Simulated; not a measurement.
# The cost of calculations on CH3AlBrFO

CH3AlBrFO has 8 atoms, and is taken here as neutral and with spin multiplicity 1. A run at the CCSD(T)/def2-TZVPP level (225 basis functions) needed 1.8 min, on 4 threads of an Intel Xeon Platinum 8259CL (Cascade Lake). Every run below took under five minutes.

Neighbour distances include: Al–Br 2.28 Å, Al–F 1.67 Å, Al–O 1.97 Å, C–O 1.21 Å. Single points, run with an electronic-structure code. Each run used 4 threads of an Intel Xeon Platinum 8259CL (Cascade Lake).

| Method | Basis | Energy (hartree) | Correlation energy (hartree) | HOMO–LUMO gap (eV) | Dipole (D) | Wall time | Notes |
| --- | --- | --- | --- | --- | --- | --- | --- |
| BLYP-D4 | def2-TZVPP (225 functions) | −3031.81515 | – | 2.06 | – | 1.8 s |  |
| revPBE-D4 | def2-TZVPP (225 functions) | −3031.47249 | – | 2.17 | – | 1.8 s |  |
| B97M-V | def2-TZVPP (225 functions) | −3031.23165 | – | 2.78 | – | 7.0 s |  |
| r²SCAN-D4 | def2-TZVPP (225 functions) | −3031.66815 | – | 2.63 | 5.75 | 3.9 s | also forces |
| HSE06-D4 | def2-TZVPP (225 functions) | −3031.16212 | – | 3.73 | – | 3.5 s |  |
| PBE0-D4 | def2-TZVPP (225 functions) | −3031.17375 | – | 4.52 | – | 2.9 s |  |
| r²SCAN0-D4 | def2-TZVPP (225 functions) | −3031.63295 | – | 4.85 | – | 4.4 s |  |
| B2PLYP | def2-TZVPP (225 functions) | −3031.17885 | – | – | – | 6.5 s | 17 frozen orbitals |
| MP2 | def2-QZVPP (420 functions) | −3029.95359 | −1.37245 | – | – | 21 s | 17 frozen orbitals |
| RPA@PBE | def2-TZVPP (225 functions) | −3029.98755 | −1.54148 | – | – | 4.6 s | 17 frozen orbitals |
| CCSD(T) | def2-TZVPP (225 functions) | −3029.56542 | −1.05150 | – | – | 1.8 min | 17 frozen orbitals |

At the same numerical settings on the same kind of machine, B2PLYP/def2-TZVPP took about 3.6 times as long as BLYP-D4/def2-TZVPP, RPA@PBE/def2-TZVPP about 2.6 times and CCSD(T)/def2-TZVPP about 60 times. No ratio to BLYP-D4/def2-TZVPP is drawn for r²SCAN-D4/def2-TZVPP or MP2/def2-QZVPP, since the runs differ in settings.

The CCSD(T)/def2-TZVPP run was launched with `dft run in.yaml --threads 4 --pin off --events-out ev --progress --plain --max-ram 10444MiB`.

Each time is the wall time of a single run on a host shared with other jobs, which makes it rough. The times of the program are those of a development build of December 2026. Unless noted, its times include a search for a lower state from other starts. Results belong to these settings; their convergence is not shown here.
